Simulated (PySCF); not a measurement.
# How long does ωB97X take for PrH2OCl3?

PrH2OCl3 has 7 atoms, and is taken here as neutral and with spin multiplicity 1. A run at the ωB97X level (111 basis functions) finished in 16 s in PySCF, on 2 threads of an Intel Xeon Platinum 8259CL (Cascade Lake), building on an earlier run. Every run below took under a minute.

Neighbour distances: Pr–Cl 2.58 to 2.59 Å, Pr–O 2.49 Å, O–H 0.97 Å. Single points with forces, run with PySCF 2.14.0. Settings: Pr lcecp-1-SVP with ECP48, Cl def2-SVP, O def2-SVP, H def2-SVP (111 functions); density fitting; 2 f electrons in the core, outside the multiplicity; started from an earlier run. Each one ran with 2 threads of an Intel Xeon Platinum 8259CL (Cascade Lake).

| Method | Energy (hartree) | HOMO–LUMO gap (eV) | Dipole (D) | Wall time |
| --- | --- | --- | --- | --- |
| PBE | −1489.07794 | 4.73 | 5.47 | 13 s |
| ωB97X | −1489.69635 | 11.02 | 5.62 | 16 s |

No cost ratio is given, because of a start from an earlier run.

The ωB97X run was launched with `OMP_NUM_THREADS=2 python run.py`.

Each time is the wall time of a single run on a shared host, where other jobs can slow it. The results hold for the settings shown, and need not be converged.
